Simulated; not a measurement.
The cost of calculations on CH3OS

CH3OS (SMILES OC[S]) has 6 atoms, and is taken here as neutral and with spin multiplicity 2. A run at the CCSD(T)/def2-TZVPP level (146 basis functions) needed 63 s, on 2 threads of an Arm Neoverse V2. Every run below took under five minutes.

Neighbour distances: C–S 1.78 Å, C–O 1.39 Å, O–H 0.96 Å, C–H 1.09 to 1.10 Å. Single points, run with an electronic-structure code. Settings: def2-TZVPP (146 functions); unrestricted. Hardware for each run: 2 threads of an Arm Neoverse V2.

Method     Energy (hartree)  Correlation energy (hartree)  Wall time  Notes
PBE-D4     −513.03771        –                             3.9 s
r²SCAN-D4  −513.24893        –                             8.0 s
B3LYP-D4   −513.36240        –                             4.8 s
PBE0-D4    −513.07293        –                             6.5 s
ωB97M-V    −513.26864        –                             22 s
CCSD(T)    −512.64765        −0.61358                      63 s       7 frozen orbitals

No ratio to PBE-D4 is drawn for the higher levels, because of different settings or searches for a lower state.

The CCSD(T) run was launched with:
    dft run in.yaml --threads 2 --pin off --events-out ev --progress --plain --max-ram 4352MiB

Times are wall-clock times, each measured once on a host shared with other jobs, which makes it rough. The program was a development build of December 2026, and later builds may differ in speed. Unless noted, its times include a search for a lower state from other starts. The results hold for the settings shown, and need not be converged.
